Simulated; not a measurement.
# In9: results and run times by method

In9 has 9 atoms, and is taken here with a charge of −1 and with spin multiplicity 3, which need not be its ground state. A run at the PBE0-D4/def2-SVP level (234 basis functions) finished in 69 s, on 4 threads of an Arm Neoverse V1. Every run below took under five minutes.

Neighbour distances: In–In 2.93 to 3.49 Å. Single points, run with an electronic-structure code. Settings: def2-SVP (234 functions); unrestricted; no search from other starts; core potential. Each run used 4 threads of an Arm Neoverse V1.

| Method | Energy (hartree) | Wall time | Notes |
| --- | --- | --- | --- |
| PBE-D4 | −1711.65662 | 28 s | started from an earlier run |
| r²SCAN-D4 | −1712.22364 | 59 s | started from an earlier run |
| PBE0-D4 | −1711.60805 | 69 s |  |

No ratio to PBE-D4 is drawn for r²SCAN-D4 or PBE0-D4, because of different settings or a start from an earlier run.

The PBE0-D4 run was launched with `dft run in.yaml --threads 4 --pin off --events-out ev --progress --plain --max-ram 6963MiB`.

Times are wall-clock times, each measured once on a host shared with other jobs, which makes it rough. The times of the program are those of a development build of December 2026. Results belong to these settings; their convergence is not shown here.
